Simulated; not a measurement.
# The cost of calculations on C4H9FOS2

C4H9FOS2 (SMILES CC(CS)S(=O)CF) has 17 atoms, and is taken here as neutral and with spin multiplicity 1. A run at the r²SCAN-D4/def2-SVP level (165 basis functions) needed 2.1 s, on 4 threads of an Arm Neoverse V2. Every run below took under ten seconds.

Neighbour distances include: S–O 1.46 Å, C–S 1.83 to 1.88 Å, C–F 1.36 Å, C–C 1.51 to 1.52 Å. Single points, computed with an electronic-structure code. Each run used 4 threads of an Arm Neoverse V2.
- r²SCAN-D4 (def2-SVP, 165 functions; no search from other starts): 2.1 s; energy −1128.49679 hartree
- HF (STO-3G, 57 functions): 0.24 s; energy −1112.91076 hartree

No ratio is drawn from the two times, since the runs differ in settings.

The r²SCAN-D4/def2-SVP run was launched with `dft run input.yaml --threads 4 --pin off --max-ram 7830MiB --events-out events.jsonl --progress --plain --runs-dir runs`.

Times are wall-clock times, each measured once on a host shared with other jobs, which makes it rough. The program was a development build of December 2026, and later builds may differ in speed. Unless noted, its times include a search for a lower state from other starts. Results belong to these settings; their convergence is not shown here.
